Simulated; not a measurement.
# How long does CCSD(T) take for C2H4BrCl?

C2H4BrCl has 8 atoms, and is taken here as neutral and with spin multiplicity 1. A run at the CCSD(T)/def2-TZVPP level (208 basis functions) finished in 85 s, on 4 threads of an Arm Neoverse V1. Every run below took under five minutes.

Neighbour distances: C–Cl 1.72 Å, C–C 1.32 Å, Br–H 1.43 Å, C–H 1.08 Å. No bond of normal length joins HBr and C2H3Cl, which come within 2.36 Å. The geometry need not be a minimum. Single points, computed with an electronic-structure code. Each run used 4 threads of an Arm Neoverse V1.

| Method | Basis | Energy (hartree) | Correlation energy (hartree) | HOMO–LUMO gap (eV) | Wall time | Notes |
| --- | --- | --- | --- | --- | --- | --- |
| LDA | def2-TZVPP (208 functions) | −3107.19718 | – | – | 0.95 s |  |
| PBE-D4 | def2-TZVPP (208 functions) | −3112.31579 | – | – | 1.5 s |  |
| B97M-V | def2-TZVPP (208 functions) | −3112.41292 | – | – | 6.5 s |  |
| r²SCAN-D4 | def2-TZVPP (208 functions) | −3112.89840 | – | – | 3.2 s |  |
| HF | STO-3G (41 functions) | −3076.30201 | – | – | 0.15 s |  |
| B3LYP-D4 | def2-TZVPP (208 functions) | −3113.05241 | – | – | 2.0 s |  |
| PBE0-D4 | def2-TZVPP (208 functions) | −3112.44946 | – | 7.13 | 2.3 s |  |
| ωB97M-V | def2-TZVPP (208 functions) | −3112.78124 | – | – | 6.5 s |  |
| PBE-QIDH | def2-TZVPP (208 functions) | −3112.03913 | – | – | 4.1 s | 16 frozen orbitals |
| MP2 | def2-QZVPP (393 functions) | −3111.23051 | −1.16879 | – | 15 s | 16 frozen orbitals |
| RPA@PBE | def2-TZVPP (208 functions) | −3111.24730 | −1.29769 | – | 3.5 s | 16 frozen orbitals |
| CCSD(T) | def2-TZVPP (208 functions) | −3110.88123 | −0.88542 | – | 85 s | 16 frozen orbitals |

At the same numerical settings on the same kind of machine, PBE-QIDH/def2-TZVPP took about 2.7 times as long as PBE-D4/def2-TZVPP, RPA@PBE/def2-TZVPP about 2.3 times and CCSD(T)/def2-TZVPP about 56 times. No ratio to PBE-D4/def2-TZVPP is drawn for MP2/def2-QZVPP, since the runs differ in settings.

The CCSD(T)/def2-TZVPP run was launched with `dft run in.yaml --threads 4 --pin off --events-out ev --progress --plain --max-ram 9574MiB`.

Each time is the wall time of a single run on a shared host, where other jobs can slow it. The times of the program are those of a development build of December 2026. Unless noted, its times include a search for a lower state from other starts. Results belong to these settings; their convergence is not shown here.
